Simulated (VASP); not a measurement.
# Li8BrCl7: results and run times by method

The system is a periodic cell of composition Li8BrCl7. A run at the HSE06 level (64 atoms, 1×1×1 k mesh) needed 7.5 min in VASP, on one NVIDIA H100 GPU and 1 MPI rank on an AMD EPYC 7R13 (Zen 3).

Cell: 64 atoms, edges of 10.224 Å, angles of 90°, 16.70 Å³ per atom. Single points with forces and stress, run with VASP 6.6.1. Settings: plane waves to 520 eV with PAW (Br, Cl, Li_sv); no spin polarisation.

| Method | k mesh | Gap (eV) | Largest force (eV/Å) | Wall time | Hardware | Notes |
| --- | --- | --- | --- | --- | --- | --- |
| PBEsol | 1×1×1 shifted | 6.33 | 0.012 | 31 min | 1 MPI rank, Intel Xeon Platinum 8481C (Sapphire Rapids) | symmetry off |
| HSE06 | 1×1×1 | 7.40 | 0.043 | 7.5 min | 1 × NVIDIA H100 + 1 MPI rank, AMD EPYC 7R13 (Zen 3) | PRECFOCK = Fast; also fields on a grid |

No cost ratio is given, since the runs differ in hardware and settings. The time of HSE06 includes a first step with PBE, which took 79 s.

Each step of the HSE06 run was launched with `mpirun -np 1 vasp_gam > vasp.out`.

Each time is the wall time of a single run on a host shared with other jobs, which makes it rough. Other jobs may have used the GPU too. Gaps are read on the k mesh, which can miss the band edges. Results belong to these settings; their convergence is not shown here.
